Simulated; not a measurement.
# Timings for Ti36CN36H4O: PBE, r²SCAN and more

The system is a slab of composition Ti36CN36H4O. A run at the r²SCAN level (78 atoms, 4×4×1 k mesh) needed 16 s, on one NVIDIA H100 GPU and 4 threads of an AMD EPYC 7R13 (Zen 3). Every run below took under a minute.

Cell: 78 atoms, edges of 8.994, 8.994 and 21.860 Å, angles of 90°. Single points with forces, run with an electronic-structure code. Settings: a 4×4×1 k mesh; no spin polarisation. Hardware for each run: one NVIDIA H100 GPU and 4 threads of an AMD EPYC 7R13 (Zen 3).

| Method | Basis | Gap (eV) | Largest force (eV/Å) | Wall time |
| --- | --- | --- | --- | --- |
| PBE | PAW, 420 eV | none | 2.049 | 16 s |
| RPBE | PAW, 420 eV | none | 1.911 | 13 s |
| r²SCAN | PAW, 500 eV | none | 2.163 | 16 s |

No ratio to PBE is drawn for r²SCAN, since the runs differ in settings. The forces show that the atoms are well away from equilibrium.

Each time is the wall time of a single run on a host shared with other jobs, which makes it rough. Other jobs may have used the GPU too. The times of the program are those of a development build of December 2026. Results belong to these settings; their convergence is not shown here.
